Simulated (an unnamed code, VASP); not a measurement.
# What PBEsol and r²SCAN cost for Mg5Zn3O8

The system is a periodic cell of composition Mg5Zn3O8. A run at the r²SCAN level (64 atoms, 1×1×1 shifted k mesh) finished in 48 min in VASP, with 1 MPI rank on an AMD EPYC 9R14 (Zen 4).

Cell: 64 atoms, space group P1, edges of 8.469 Å, angles of 90°, 9.49 Å³ per atom. Single points with forces and stress, computed with VASP 6.6.1. Settings: plane waves to 520 eV with PAW (Mg, O, Zn); a 1×1×1 shifted k mesh; no spin polarisation; symmetry off.
- PBEsol: 24 min with 1 MPI rank on an Intel Xeon Platinum 8375C (Ice Lake); gap 3.57 eV, pressure 0.1 GPa, largest force 0.082 eV/Å
- r²SCAN: 48 min with 1 MPI rank on an AMD EPYC 9R14 (Zen 4); gap 4.30 eV, pressure −0.6 GPa, largest force 0.163 eV/Å

No cost ratio is given, since the runs differ in hardware. From PBEsol to r²SCAN the gap goes from 3.57 to 4.30 eV. The time of r²SCAN includes a first step with PBE, which took 16 min.

The cell is the same as above. Single point with forces, populations and analysis of states, run with the unnamed code. Settings: plane waves to 500 eV with PAW; a 1×1×1 shifted k mesh; no spin polarisation; symmetry off. r²SCAN result: gap 4.34 eV, largest force 0.068 eV/Å.

Each step of the r²SCAN (VASP) run was launched with `mpirun -np 1 vasp_std > vasp.out`.

Each time is the wall time of a single run on a host shared with other jobs, which makes it rough. The unnamed code was a development build of December 2026. Gaps are read on the k mesh, which can miss the band edges. The 1×1×1 mesh is coarse, and a denser one would cost more. Results belong to these settings; their convergence is not shown here.
